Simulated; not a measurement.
# LiSi71N96H: results and run times by method

The system is a supercell of composition LiSi71N96H with a charge of −2 per cell. A run at the HSE06 level (169 atoms, 1×1×1 k mesh) finished in 6.0 min, on 8 threads of an Intel Xeon Platinum 8488C (Sapphire Rapids), building on an earlier run.

Cell: 169 atoms, edges of 13.273, 13.273 and 11.705 Å, angles of 90°, 90° and 120°, 10.57 Å³ per atom. Single points with forces, computed with an electronic-structure code. Settings: no spin polarisation. Each one ran with 8 threads of an Intel Xeon Platinum 8488C (Sapphire Rapids).
- PBE (plane waves to 420 eV with PAW (an earlier set); 2×2×2 shifted mesh; started from an earlier run; also populations and analysis of states): 3.3 min; gap 4.22 eV, largest force 0.062 eV/Å
- r²SCAN (plane waves to 500 eV with PAW (an earlier set); 1×1×1 mesh): 25 s; gap 4.48 eV, largest force 0.412 eV/Å
- HSE06 (plane waves to 420 eV with PAW (an earlier set); 1×1×1 mesh; started from an earlier run; also populations and analysis of states): 6.0 min; gap 5.26 eV, largest force 0.433 eV/Å

No ratio to PBE is drawn for r²SCAN or HSE06, since the runs differ in settings.

The HSE06 run was launched with `dft run input.yaml --threads 8 --pin off --max-ram 19783MiB --backend cpu --events-out ev --progress --plain --runs-dir out`.

Each time is the wall time of a single run on a shared host, where other jobs can slow it. The program was a development build of December 2026, and later builds may differ in speed. Gaps lie between the cell's highest filled and lowest empty level on the k mesh. The results hold for the settings shown, and need not be converged.
